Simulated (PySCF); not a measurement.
# What mPW1PW91 and PBE0 cost for C5H7F3Si

C5H7F3Si (SMILES FC(F)=C(F)[SiH]1CCC1) has 16 atoms, and is taken here as neutral and with spin multiplicity 1. An NMR calculation at the PBE0/pcSseg-1 level (195 basis functions) took 26 s in PySCF, on 1 thread of an Arm Neoverse V2. Every run below took under a minute.

Neighbour distances include: Si–C 1.88 to 1.89 Å, C–F 1.30 to 1.35 Å, C–C 1.34 to 1.55 Å, Si–H 1.49 Å. NMR calculations, computed with PySCF 2.14.0 (with in-house routines). Settings: pcSseg-1 (195 functions); density fitting. Each one ran with 1 thread of an Arm Neoverse V2.
- PBE0 (continuum solvent, cyclohexane): 26 s; mean C shielding 114.2 ppm, mean H shielding 29.09 ppm, HOMO–LUMO gap 6.97 eV
- mPW1PW91: 24 s; mean C shielding 113.2 ppm, mean H shielding 29.18 ppm, HOMO–LUMO gap 6.97 eV

No cost ratio is given, since the runs differ in settings.

Times are wall-clock times, each measured once on a shared host, where other jobs can slow it. The results hold for the settings shown, and need not be converged.
